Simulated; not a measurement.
# CH3AlFO at 3 levels of theory: results, times and hardware

CH3AlFO (SMILES C[O][Al+][F]) has 7 atoms, and is taken here with a charge of +1 and with spin multiplicity 1. A run at the CCSD(T)/def2-TZVP level (148 basis functions) finished in 85 s, on 1 thread of an AMD EPYC (Zen 3).

Neighbour distances: Al–F 1.62 Å, Al–O 1.60 Å, C–O 1.43 Å, C–H 1.10 Å. Single points, computed with an electronic-structure code. Each run used 1 thread of an AMD EPYC (Zen 3).
- PBE0 (def2-TZVPD, 187 functions; also forces): 16 s; energy −456.96003 hartree, HOMO–LUMO gap 5.70 eV
- CCSD(T) (def2-TZVP, 148 functions; 8 frozen orbitals): 85 s; energy −456.49966 hartree, correlation energy −0.74089 hartree

No ratio is drawn from the two times, since the runs differ in settings.

Another geometry was used too. Neighbour distances: Al–F 1.62 Å, Al–O 1.63 Å, C–O 1.43 Å, C–H 1.09 to 1.10 Å. Single point, run with an electronic-structure code. Settings: def2-SVP (75 functions); no search from other starts. r²SCAN-D4 took 4.5 s on 1 thread of an AMD EPYC (Zen 3). Result: energy −456.81562 hartree.

The CCSD(T)/def2-TZVP run was launched with `dft run input.yaml --threads 1 --pin off --max-ram 2610MiB --events-out events.jsonl --progress --plain --runs-dir runs`.

Times are wall-clock times, each measured once on a host shared with other jobs, which makes it rough. The times of the program are those of a development build of December 2026. Unless noted, its times include a search for a lower state from other starts. Results belong to these settings; their convergence is not shown here.
